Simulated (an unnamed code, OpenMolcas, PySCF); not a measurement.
# Timings for C2H8GaN: PBE, CCSD(T) and more

C2H8GaN has 12 atoms, and is taken here as neutral and with spin multiplicity 1. A run at the CCSD(T)/def2-TZVP level (189 basis functions) finished in 81 s in the unnamed code, on 4 threads of an Intel Xeon at 2.5 GHz, building on an earlier run.

Neighbour distances: Ga–N 1.82 Å, Ga–C 1.96 Å, N–H 1.01 Å, C–H 1.10 Å. Single points, computed with the unnamed code. Settings: no search from other starts. Each one ran with 4 threads of an Intel Xeon at 2.5 GHz.

| Method | Basis | Energy (hartree) | Correlation energy (hartree) | HOMO–LUMO gap (eV) | Wall time | Notes |
| --- | --- | --- | --- | --- | --- | --- |
| PBE-D4 | def2-TZVP (189 functions) | −2060.24474 | – | 5.07 | 3.0 s | started from an earlier run |
| revPBE-D4 | def2-TZVP (189 functions) | −2060.55533 | – | 5.12 | 3.4 s | started from an earlier run |
| B97M-V | def2-TZVP (189 functions) | −2060.33545 | – | 5.49 | 11 s | started from an earlier run |
| r²SCAN-D4 | def2-TZVP (189 functions) | −2060.62540 | – | 5.64 | 5.5 s | started from an earlier run |
| HF | 6-31G (70 functions) | −2057.75362 | – | 13.14 | 1.9 s |  |
| r²SCANh-D4 | def2-TZVP (189 functions) | −2060.60900 | – | 6.42 | 6.5 s | started from an earlier run |
| ωB97M-V | def2-TZVP (189 functions) | −2060.53298 | – | 11.27 | 13 s | started from an earlier run |
| ωB97X-V | def2-TZVP (189 functions) | −2060.49976 | – | 11.62 | 12 s | started from an earlier run |
| B2PLYP | def2-TZVP (189 functions) | −2060.22232 | – | – | 7.5 s | 12 frozen orbitals; started from an earlier run |
| RPA@PBE | def2-TZVP (189 functions) | −2059.39313 | −1.27945 | – | 8.5 s | 12 frozen orbitals; started from an earlier run |
| CCSD(T) | def2-TZVP (189 functions) | −2059.02713 | −0.85716 | – | 81 s | 12 frozen orbitals; started from an earlier run |

No ratio to PBE-D4/def2-TZVP is drawn for the higher levels, because of a start from an earlier run.

Another geometry was used too. Neighbour distances: Ga–N 1.82 Å, Ga–C 1.97 Å, N–H 1.01 Å, C–H 1.09 Å. Single points, run with PySCF 2.14.0.

| Method | Basis | Energy (hartree) | Correlation energy (hartree) | HOMO–LUMO gap (eV) | Dipole (D) | Hardware | Notes |
| --- | --- | --- | --- | --- | --- | --- | --- |
| PBE | cc-pVDZ (109 functions) | −2060.14094 | – | 4.99 | 0.59 | 1 thread, Intel Xeon at 2.7 GHz |  |
| r²SCAN | cc-pVDZ (109 functions) | −2060.53143 | – | 5.55 | 0.51 | 1 thread, Intel Xeon at 2.7 GHz |  |
| B3LYP | cc-pVDZ (109 functions) | −2060.67885 | – | 6.63 | 0.51 | 1 thread, Intel Xeon at 2.7 GHz |  |
| MP2 | STO-3G (41 functions) | −2034.33566 | −0.20625 | – | – | 1 thread, Intel Xeon at 2.5 GHz (Skylake/Cascade Lake) | 12 frozen orbitals; also forces |
| CCSD(T) | cc-pVDZ (109 functions) | −2058.71561 | −0.62804 | – | – | 1 thread, Intel Xeon at 2.7 GHz | 12 frozen orbitals |

The geometry is the same as just above. Single points, run with OpenMolcas 26.06. Settings: cc-pVDZ (109 functions). Hardware for each run: 1 thread of an Intel Xeon 6975P-C (Granite Rapids).

| Method | Energy (hartree) | Correlation energy (hartree) | HOMO–LUMO gap (eV) | Dipole (D) | Notes |
| --- | --- | --- | --- | --- | --- |
| PBE | −2060.14094 | – | 4.99 | 0.59 | also forces |
| r²SCAN | −2060.53136 | – | 5.55 | 0.51 | also forces |
| HF | −2058.08756 | – | 13.37 | 0.26 | also forces |
| B3LYP | −2060.67885 | – | 6.63 | 0.51 | also forces |
| B2PLYP | −2060.05842 | – | – | – | 12 frozen orbitals |
| MP2 | −2058.64709 | −0.55953 | – | – | 12 frozen orbitals |
| CCSD(T) | −2058.71561 | −0.62804 | – | – | 12 frozen orbitals; Cholesky decomposition |

Neighbour distances at the start: Ga–N 1.83 Å, Ga–C 2.03 Å, N–H 1.01 Å, C–H 1.09 Å. Geometry optimisations, computed with the unnamed code. Settings: def2-SVP (114 functions); no search from other starts.

| Method | Energy (hartree) | HOMO–LUMO gap (eV) | Dipole (D) | Wall time | Hardware |
| --- | --- | --- | --- | --- | --- |
| r²SCAN-D4 | −2060.22293 | 5.60 | 0.56 | 57 s | 4 threads, Intel Xeon at 2.5 GHz |
| B3LYP-D4 | −2060.37842 | 6.65 | 0.57 | 47 s | 2 threads, Arm Neoverse V1 |

No ratio is drawn from the two times, since the runs differ in hardware.

The CCSD(T)/def2-TZVP run was launched with `dft run in.yaml --threads 4 --pin off --events-out ev --progress --plain --max-ram 3916MiB`.

Times are wall-clock times, each measured once on a host shared with other jobs, which makes it rough. The unnamed code was a development build of December 2026, and later builds may differ in speed. Results belong to these settings; their convergence is not shown here.
